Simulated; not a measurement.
# What PBE and B3LYP cost for C2H3BeN

C2H3BeN has 7 atoms, and is taken here as neutral and with spin multiplicity 1. A geometry optimisation at the B3LYP-D4/def2-TZVPP level (154 basis functions) finished in 18 s, on 4 threads of an AMD EPYC 7R43 (Zen 3). Every run below took under a minute.

Neighbour distances at the start include: C–N 1.20 Å, C–C 1.41 Å, Be–N 1.95 Å, Be–C 1.77 to 1.85 Å. Geometry optimisations, run with an electronic-structure code.

| Method | Basis | Energy (hartree) | Dipole (D) | Wall time | Hardware |
| --- | --- | --- | --- | --- | --- |
| PBE-D4 | def2-SVP (66 functions) | −147.16242 | 3.01 | 3.6 s | 2 threads, Intel Xeon 6975P-C (Granite Rapids) |
| r²SCAN-D4 | def2-TZVPP (154 functions) | −147.44175 | 3.01 | 23 s | 4 threads, AMD EPYC 7R43 (Zen 3) |
| HF | 6-31G* (66 functions) | −146.55358 | 4.24 | 7.3 s | 2 threads, Intel Xeon 6975P-C (Granite Rapids) |
| B3LYP-D4 | def2-TZVPP (154 functions) | −147.54630 | 2.97 | 18 s | 4 threads, AMD EPYC 7R43 (Zen 3) |
| PBE0-D4 | def2-TZVPP (154 functions) | −147.34204 | 3.00 | 12 s | 4 threads, Intel Xeon Platinum 8488C (Sapphire Rapids) |

No ratio to PBE-D4/def2-SVP is drawn for r²SCAN-D4/def2-TZVPP, B3LYP-D4/def2-TZVPP or PBE0-D4/def2-TZVPP, since the runs differ in hardware and settings.

The B3LYP-D4/def2-TZVPP run was launched with `dft run input.yaml --threads 4 --pin off --max-ram 10240MiB --backend cpu --events-out ev --progress --plain --runs-dir out`.

Times are wall-clock times, each measured once on a host shared with other jobs, which makes it rough. The times of the program are those of a development build of December 2026. Unless noted, its times include a search for a lower state from other starts. The results hold for the settings shown, and need not be converged.
